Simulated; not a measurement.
# C4H3FOS: results and run times by method

C4H3FOS (SMILES Oc1cc(F)cs1) has 10 atoms, and is taken here as neutral and with spin multiplicity 1. A run at the CCSD(T)/def2-SVP level (117 basis functions) finished in 9.6 s, on 2 threads of an Intel Xeon 6975P-C (Granite Rapids). Every run below took under ten seconds.

Neighbour distances include: C–S 1.74 to 1.76 Å, C–F 1.34 Å, C–O 1.35 Å, C–C 1.38 to 1.43 Å. Single points, computed with an electronic-structure code. Each run used 2 threads of an Intel Xeon 6975P-C (Granite Rapids).
- MP2 (def2-TZVPP, 270 functions; 11 frozen orbitals): 6.0 s; energy −726.43454 hartree, correlation energy −1.28343 hartree
- CCSD(T) (def2-SVP, 117 functions; 11 frozen orbitals): 9.6 s; energy −725.70590 hartree, correlation energy −1.08622 hartree

No cost ratio is given, since the runs differ in settings.

Another geometry was used too. Neighbour distances include: C–S 1.72 to 1.74 Å, C–F 1.34 Å, C–O 1.34 Å, C–C 1.35 to 1.42 Å. Single point, computed with an electronic-structure code. Settings: def2-SVP (117 functions); no search from other starts. r²SCAN-D4 took 1.1 s on 2 threads of an Intel Xeon 6975P-C (Granite Rapids). Result: energy −726.89356 hartree, HOMO–LUMO gap 4.62 eV.

The CCSD(T)/def2-SVP run was launched with `dft run input.yaml --threads 2 --pin off --max-ram 5220MiB --events-out events.jsonl --progress --plain --runs-dir runs`.

Each time is the wall time of a single run on a host shared with other jobs, which makes it rough. The times of the program are those of a development build of December 2026. Unless noted, its times include a search for a lower state from other starts. Results belong to these settings; their convergence is not shown here.
